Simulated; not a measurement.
# C5H2ClFOS at 3 levels of theory: results, times and hardware

C5H2ClFOS (SMILES O=C(Cl)c1cc(F)cs1) has 11 atoms, and is taken here as neutral and with spin multiplicity 1. A run at the CCSD(T)/def2-SVP level (144 basis functions) took 39 s, on 4 threads of an Arm Neoverse V1. Every run below took under a minute.

Neighbour distances include: C–Cl 1.82 Å, C–S 1.72 to 1.75 Å, C–F 1.34 Å, C–O 1.20 Å. Single points, run with an electronic-structure code. Hardware for each run: 4 threads of an Arm Neoverse V1.

| Method | Basis | Energy (hartree) | Correlation energy (hartree) | Wall time | Notes |
| --- | --- | --- | --- | --- | --- |
| MP2 | def2-TZVPP (329 functions) | −1223.59088 | −1.61823 | 12 s | 17 frozen orbitals |
| CCSD(T) | def2-SVP (144 functions) | −1222.60591 | −1.36237 | 39 s | 17 frozen orbitals |

No ratio is drawn from the two times, since the runs differ in settings.

Another geometry was used too. Neighbour distances include: C–Cl 1.77 Å, C–S 1.70 to 1.74 Å, C–F 1.34 Å, C–O 1.19 Å. Single point, computed with an electronic-structure code. Settings: def2-SVP (144 functions); no search from other starts. r²SCAN-D4 took 2.3 s on 4 threads of an Arm Neoverse V1. Result: energy −1224.40651 hartree.

The CCSD(T)/def2-SVP run was launched with `dft run input.yaml --threads 4 --pin off --max-ram 7830MiB --events-out events.jsonl --progress --plain --runs-dir runs`.

Times are wall-clock times, each measured once on a host shared with other jobs, which makes it rough. The times of the program are those of a development build of December 2026. Unless noted, its times include a search for a lower state from other starts. The results hold for the settings shown, and need not be converged.
